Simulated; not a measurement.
How long does CCSD(T) take for CuNH?

CuNH has 3 atoms, and is taken here as neutral and with spin multiplicity 2. A run at the CCSD(T)/def2-QZVPP level (187 basis functions) finished in 61 s, on one NVIDIA H100 GPU and 2 threads of an AMD EPYC 7R13 (Zen 3). Every run below took under five minutes.

Neighbour distances: Cu–N 1.81 Å, N–H 1.03 Å. Single points, computed with an electronic-structure code.

Method    Basis                       Energy (hartree)  Correlation energy (hartree)  Wall time  Hardware                                            Notes
BLYP      def2-SVP (50 functions)     −1695.57782       –                             8.5 s      1 thread, Arm Neoverse V1                           unrestricted
PBE       def2-SVP (50 functions)     −1695.18385       –                             6.5 s      1 thread, Arm Neoverse V1                           unrestricted
r²SCAN    def2-SVP (50 functions)     −1695.45031       –                             16 s       1 thread, Arm Neoverse V1                           unrestricted
HF        def2-SVP (50 functions)     −1693.60228       –                             4.6 s      1 thread, Arm Neoverse V1                           unrestricted
B3LYP     def2-SVP (50 functions)     −1695.54125       –                             3.2 s      1 thread, Arm Neoverse V1                           unrestricted
PBE0      def2-SVP (50 functions)     −1695.18178       –                             3.4 s      1 thread, Arm Neoverse V1                           unrestricted
ωB97M-V   def2-SVP (50 functions)     −1695.37452       –                             14 s       1 thread, Arm Neoverse V1                           unrestricted
B2PLYP    def2-SVP (50 functions)     −1695.09807       –                             4.8 s      1 thread, Arm Neoverse V1                           10 frozen orbitals; unrestricted
MP2       6-31G (40 functions)        −1705.52839       −0.41808                      3.9 s      1 thread, Arm Neoverse V1                           no frozen orbitals; restricted open-shell; scalar-relativistic; also forces
RPA@PBE   def2-SVP (50 functions)     −1694.20076       −0.65781                      9.0 s      1 thread, Arm Neoverse V1                           10 frozen orbitals; unrestricted
CCSD(T)   def2-SVP (50 functions)     −1694.05164       −0.44935                      46 s       1 thread, Arm Neoverse V1                           10 frozen orbitals; unrestricted
CCSD(T)   def2-QZVPP (187 functions)  −1694.66095       −0.70912                      61 s       1 × NVIDIA H100 + 2 threads, AMD EPYC 7R13 (Zen 3)  10 frozen orbitals; unrestricted
CCSDT(Q)  def2-SVP (50 functions)     −1694.05208       −0.44979                      3.0 min    1 thread, Arm Neoverse V1                           10 frozen orbitals; unrestricted

No ratio to PBE/def2-SVP is drawn for the higher levels, because of different hardware or settings or searches for a lower state. Some correlated runs don't start from the lowest Hartree–Fock determinant. CCSDT(Q)/def2-SVP lies 0.44 millihartree below CCSD(T)/def2-SVP. The T1 diagnostic reaches 0.050, so coupled cluster is less dependable here than usual.

The CCSD(T)/def2-QZVPP run was launched with:
    dft run in.yaml --threads 2 --pin off --events-out ev --progress --plain --max-ram 24576MiB --backend cuda --devices 0, --max-vram 18GiB

Times are wall-clock times, each measured once on a host shared with other jobs, which makes it rough. Other jobs may have used the GPU too. The times of the program are those of a development build of December 2026. Unless noted, its times include a search for a lower state from other starts. The results hold for the settings shown, and need not be converged.
